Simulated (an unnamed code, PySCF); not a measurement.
# VN3H6S at 14 levels of theory: results, times and hardware

VN3H6S (SMILES [NH2][V]([NH2])([NH2])=[S]) has 11 atoms, and is taken here as neutral and with spin multiplicity 1. A run at the CCSD(T)/def2-TZVPP level (283 basis functions) took 11 min in the unnamed code, on 4 threads of an Arm Neoverse V1.

Neighbour distances: V–S 2.01 Å, V–N 1.83 Å, N–H 1.01 Å. Single points, run with the unnamed code. Each run used 4 threads of an Arm Neoverse V1.

| Method | Basis | Energy (hartree) | Correlation energy (hartree) | HOMO–LUMO gap (eV) | Dipole (D) | Wall time | Notes |
| --- | --- | --- | --- | --- | --- | --- | --- |
| LDA | def2-TZVPP (283 functions) | −1505.44712 | – | 3.16 | – | 2.3 s |  |
| BLYP-D4 | def2-TZVPP (283 functions) | −1510.30892 | – | 3.13 | – | 3.6 s |  |
| B97M-V | def2-TZVPP (283 functions) | −1509.91479 | – | 3.48 | – | 17 s |  |
| r²SCAN-D4 | def2-TZVPP (283 functions) | −1510.15020 | – | 3.43 | 3.29 | 9.5 s | also forces |
| HSE06-D4 | def2-TZVPP (283 functions) | −1509.69742 | – | 4.39 | – | 6.5 s |  |
| LC-ωPBE | def2-TZVPP (283 functions) | −1509.83191 | – | 9.92 | – | 5.0 s |  |
| PBE0-D4 | def2-TZVPP (283 functions) | −1509.72139 | – | 5.17 | – | 8.0 s |  |
| B2PLYP | def2-TZVPP (283 functions) | −1509.87718 | – | – | – | 18 s | 13 frozen orbitals |
| MP2 | def2-QZVPP (514 functions) | −1508.93635 | −1.59995 | – | – | 70 s | 13 frozen orbitals |
| RPA@PBE | def2-TZVPP (283 functions) | −1509.39330 | −2.20210 | – | – | 14 s | 13 frozen orbitals |
| CCSD(T) | def2-TZVPP (283 functions) | −1508.83417 | −1.53423 | – | – | 11 min | 13 frozen orbitals |

With matching settings and hardware, B2PLYP/def2-TZVPP took about 7.6 times as long as LDA/def2-TZVPP, RPA@PBE/def2-TZVPP about 5.8 times and CCSD(T)/def2-TZVPP about 280 times. No ratio to LDA/def2-TZVPP is drawn for r²SCAN-D4/def2-TZVPP or MP2/def2-QZVPP, since the runs differ in settings.

Another geometry was used too. Neighbour distances: V–S 2.03 Å, V–N 1.77 Å, N–H 1.02 Å. Single points with forces, computed with PySCF 2.14.0. Hardware for each run: 1 thread of an Intel Xeon at 2.7 GHz.

| Method | Basis | Energy (hartree) | HOMO–LUMO gap (eV) | Dipole (D) |
| --- | --- | --- | --- | --- |
| r²SCAN | cc-pVDZ (133 functions) | −1510.07414 | 2.89 | 4.03 |
| HF | def2-SVP (121 functions) | −1506.79707 | 11.50 | 4.14 |
| PBE0 | def2-SVP (121 functions) | −1509.22897 | 4.78 | 3.91 |

The CCSD(T)/def2-TZVPP run was launched with `dft run in.yaml --threads 4 --pin off --events-out ev --progress --plain --max-ram 11315MiB`.

Each time is the wall time of a single run on a host shared with other jobs, which makes it rough. The times of the unnamed code are those of a development build of December 2026. Unless noted, its times include a search for a lower state from other starts. Results belong to these settings; their convergence is not shown here.
